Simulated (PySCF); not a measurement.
Timings for CH3F3P: PBE, CCSD(T) and more

CH3F3P has 8 atoms, and is taken here as neutral and with spin multiplicity 2. A run at the CCSD(T)/def2-SVP level (89 basis functions) finished in 91 s in PySCF, on 2 threads of an Intel Xeon 6975P-C (Granite Rapids). Every run below took under five minutes.

Neighbour distances: C–F 1.32 Å, P–H 1.42 to 1.49 Å. No bond of normal length joins PH3 and CF3, which come within 1.75 Å. The geometry comes from a search for a transition state. Single points, run with PySCF 2.14.0. Settings: unrestricted; density fitting. Hardware for each run: 2 threads of an Intel Xeon 6975P-C (Granite Rapids).

Method     Basis                       Energy (hartree)  Correlation energy (hartree)  Dipole (D)  Wall time  Notes
PBE-D4     def2-TZVPP (208 functions)  −680.38541        –                             0.51        14 s
SVWN5      def2-TZVPP (208 functions)  −677.35875        –                             0.60        9.3 s
r²SCAN-D4  def2-TZVPP (208 functions)  −680.70121        –                             0.55        27 s
B3LYP-D4   def2-TZVPP (208 functions)  −680.89598        –                             0.60        13 s
PBE0-D4    def2-TZVPP (208 functions)  −680.41007        –                             0.58        3.0 min
ωB97M-V    def2-TZVPP (208 functions)  −680.74573        –                             0.52        56 s
PBE-QIDH   def2-TZVPP (208 functions)  −680.27138        –                             –           84 s       9 frozen orbitals
MP2        def2-TZVPP (208 functions)  −679.80001        −1.05266                      –           45 s       9 frozen orbitals
CCSD(T)    def2-SVP (89 functions)     −679.06028        −0.85531                      –           91 s       9 frozen orbitals

On like hardware and at like settings, ωB97M-V/def2-TZVPP took about 4.1 times as long as PBE-D4/def2-TZVPP, PBE-QIDH/def2-TZVPP about 6.1 times and MP2/def2-TZVPP about 3.2 times. No ratio to PBE-D4/def2-TZVPP is drawn for CCSD(T)/def2-SVP, since the runs differ in settings.

The CCSD(T)/def2-SVP run was launched with:
    python input.py

Times are wall-clock times, each measured once on a host shared with other jobs, which makes it rough. The results hold for the settings shown, and need not be converged.
